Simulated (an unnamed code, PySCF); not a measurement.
What r²SCAN cost for C3H14BNSi

C3H14BNSi (SMILES [NH3+][BH2-]CCC[SiH3]) has 20 atoms, and is taken here as neutral and with spin multiplicity 1. An NMR calculation at the PBE0/pcSseg-1 level (179 basis functions) finished in PySCF.

Neighbour distances include: Si–C 1.90 Å, C–C 1.53 Å, B–N 1.66 Å, B–C 1.63 Å. Single points, run with the unnamed code. Hardware for each run: 4 threads of an Arm Neoverse V1.

Method     Basis                     Energy (hartree)  Wall time  Notes
r²SCAN-D4  def2-SVP (158 functions)  −491.44858        2.2 s      no search from other starts
HF         STO-3G (48 functions)     −484.11993        0.20 s

No cost ratio is given, since the runs differ in settings.

Another geometry was used too. Neighbour distances include: Si–C 1.90 Å, B–N 1.65 Å, C–C 1.53 Å, B–C 1.63 Å. NMR calculation with field gradients, computed with PySCF 2.14.0 (with in-house routines). Settings: pcSseg-1 (179 functions); density fitting; PBE0. Result: mean C shielding 162.7 ppm, mean H shielding 29.59 ppm, HOMO–LUMO gap 7.69 eV.

The r²SCAN-D4/def2-SVP run was launched with:
    dft run input.yaml --threads 4 --pin off --max-ram 7830MiB --events-out events.jsonl --progress --plain --runs-dir runs

Each time is the wall time of a single run on a host shared with other jobs, which makes it rough. The unnamed code was a development build of December 2026, and later builds may differ in speed. Unless noted, its times include a search for a lower state from other starts. Results belong to these settings; their convergence is not shown here.
